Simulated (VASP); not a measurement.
# TiPd: results and run times by method

The system is a crystal of composition TiPd. A run at the r²SCAN level (4 atoms, 10×6×6 k mesh) took 11 min in VASP, with 1 MPI rank on an AMD EPYC (Zen 5).

Cell: 4 atoms, space group P2_1/m, edges of 2.781, 4.558 and 4.891 Å, angles of 90°, 93° and 90°, 15.48 Å³ per atom. Single points with forces and stress, run with VASP 6.6.1. Settings: a 10×6×6 k mesh; no spin polarisation. Each one ran with 1 MPI rank on an AMD EPYC (Zen 5).

| Method | Basis | Gap (eV) | Pressure (GPa) | Largest force (eV/Å) | Wall time |
| --- | --- | --- | --- | --- | --- |
| LDA | PAW (Pd, Ti_sv), 500 eV | none | −8.8 | 0.040 | 2.4 min |
| PBEsol | PAW (Pd, Ti_sv), 500 eV | none | −4.1 | 0.009 | 2.5 min |
| r²SCAN | PAW (Pd, Ti_sv), 550 eV | none | 0.2 | 0.031 | 11 min |

No ratio to LDA is drawn for r²SCAN, since the runs differ in settings. The time of r²SCAN includes a first step with PBE, which took 2.7 min.

Each step of the r²SCAN run was launched with `mpirun -np 1 vasp_std > vasp.out`.

Times are wall-clock times, each measured once on a host shared with other jobs, which makes it rough. The results hold for the settings shown, and need not be converged.
